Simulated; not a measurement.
# How long does r²SCAN take for CH5AlCl2Si?

CH5AlCl2Si (SMILES [CH3][Al-]([SiH2+])([Cl])[Cl]) has 10 atoms, and is taken here as neutral and with spin multiplicity 1. A run at the r²SCAN-D4/def2-SVP level (111 basis functions) needed 2.0 s, on 2 threads of an Arm Neoverse V2.

Neighbour distances include: Al–Cl 2.06 Å, Al–Si 2.52 Å, Al–C 2.01 Å, Si–H 1.48 Å. Single points, run with an electronic-structure code. Each run used 2 threads of an Arm Neoverse V2.

| Method | Basis | Energy (hartree) | Wall time | Notes |
| --- | --- | --- | --- | --- |
| r²SCAN-D4 | def2-SVP (111 functions) | −1492.90110 | 2.0 s | no search from other starts |
| HF | STO-3G (46 functions) | −1474.24780 | 0.18 s |  |

No ratio is drawn from the two times, since the runs differ in settings.

The r²SCAN-D4/def2-SVP run was launched with `dft run input.yaml --threads 2 --pin off --max-ram 4350MiB --events-out events.jsonl --progress --plain --runs-dir runs`.

Times are wall-clock times, each measured once on a shared host, where other jobs can slow it. The program was a development build of December 2026, and later builds may differ in speed. Unless noted, its times include a search for a lower state from other starts. Results belong to these settings; their convergence is not shown here.
